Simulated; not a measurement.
The cost of calculations on CH5ISi

CH5ISi has 8 atoms, and is taken here as neutral and with spin multiplicity 1. A run at the CCSD(T)/def2-TZVPP level (193 basis functions) took 30 s, on 4 threads of an Intel Xeon at 2.6 GHz, building on an earlier run. Every run below took under a minute.

Neighbour distances: Si–I 2.46 Å, Si–C 1.86 Å, Si–H 1.48 Å, C–H 1.09 Å. Single points, run with an electronic-structure code. Settings: no search from other starts; core potential; started from an earlier run. Hardware for each run: 4 threads of an Intel Xeon at 2.6 GHz.

Method     Basis                       Energy (hartree)  Correlation energy (hartree)  HOMO–LUMO gap (eV)  Wall time  Notes
PBE-D4     def2-TZVP (148 functions)   −628.16402        –                             5.13                0.95 s
r²SCAN-D4  def2-TZVP (148 functions)   −628.45021        –                             5.77                1.7 s
HF         def2-TZVP (148 functions)   −626.44984        –                             12.80               1.0 s
B3LYP-D4   def2-TZVP (148 functions)   −628.51817        –                             6.65                1.2 s
HSE06-D4   def2-TZVP (148 functions)   −628.21934        –                             6.35                1.5 s
PBE0-D4    def2-TZVP (148 functions)   −628.23072        –                             7.11                1.3 s
B2PLYP     def2-TZVP (148 functions)   −628.05102        –                             –                   2.4 s      10 frozen orbitals
MP2        def2-TZVP (148 functions)   −627.23771        −0.78786                      –                   1.4 s      10 frozen orbitals
RPA@PBE    def2-TZVP (148 functions)   −627.55821        −1.14370                      –                   2.2 s      10 frozen orbitals
CCSD(T)    def2-TZVPP (193 functions)  −627.27965        −0.82826                      –                   30 s       10 frozen orbitals

No ratio to PBE-D4/def2-TZVP is drawn for the higher levels, because of different settings or a start from an earlier run.

The CCSD(T)/def2-TZVPP run was launched with:
    dft run in.yaml --threads 4 --pin off --events-out ev --progress --plain --max-ram 3916MiB

Times are wall-clock times, each measured once on a shared host, where other jobs can slow it. The times of the program are those of a development build of December 2026. Results belong to these settings; their convergence is not shown here.
